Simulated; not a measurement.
# The cost of calculations on C2H9SSi

C2H9SSi (SMILES CC[SiH2][SH2+]) has 13 atoms, and is taken here with a charge of +1 and with spin multiplicity 1. A run at the r²SCAN-D4/def2-SVP level (109 basis functions) took 3.9 s, on 1 thread of an Arm Neoverse V1.

Neighbour distances include: Si–S 2.44 Å, Si–C 1.88 Å, C–C 1.54 Å, S–H 1.33 Å. Single points, computed with an electronic-structure code. Each run used 1 thread of an Arm Neoverse V1.

| Method | Basis | Energy (hartree) | Wall time | Notes |
| --- | --- | --- | --- | --- |
| r²SCAN-D4 | def2-SVP (109 functions) | −768.66547 | 3.9 s | no search from other starts |
| HF | STO-3G (37 functions) | −758.68135 | 0.26 s |  |

No cost ratio is given, since the runs differ in settings.

The r²SCAN-D4/def2-SVP run was launched with `dft run input.yaml --threads 1 --pin off --max-ram 2610MiB --events-out events.jsonl --progress --plain --runs-dir runs`.

Each time is the wall time of a single run on a shared host, where other jobs can slow it. The times of the program are those of a development build of December 2026. Unless noted, its times include a search for a lower state from other starts. The results hold for the settings shown, and need not be converged.
